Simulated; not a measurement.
# What HF and r²SCAN cost for AlSiH3O4F2

AlSiH3O4F2 (SMILES [OH][Al]([OH])[O][Si](O)(F)F) has 11 atoms, and is taken here as neutral and with spin multiplicity 1. A run at the r²SCAN-D4/def2-SVP level (135 basis functions) needed 3.3 s, on 2 threads of an Arm Neoverse V1. Every run below took under ten seconds.

Neighbour distances: Si–F 1.59 Å, Si–O 1.58 to 1.60 Å, Al–O 1.65 to 1.69 Å, O–H 0.95 Å. Single points, run with an electronic-structure code. Hardware for each run: 2 threads of an Arm Neoverse V1.

| Method | Basis | Energy (hartree) | HOMO–LUMO gap (eV) | Wall time | Notes |
| --- | --- | --- | --- | --- | --- |
| r²SCAN-D4 | def2-SVP (135 functions) | −1033.87537 | 7.08 | 3.3 s | no search from other starts |
| HF | STO-3G (51 functions) | −1018.00590 | – | 0.28 s |  |

No cost ratio is given, since the runs differ in settings.

The r²SCAN-D4/def2-SVP run was launched with `dft run input.yaml --threads 2 --pin off --max-ram 6090MiB --events-out events.jsonl --progress --plain --runs-dir runs`.

Times are wall-clock times, each measured once on a host shared with other jobs, which makes it rough. The times of the program are those of a development build of December 2026. Unless noted, its times include a search for a lower state from other starts. The results hold for the settings shown, and need not be converged.
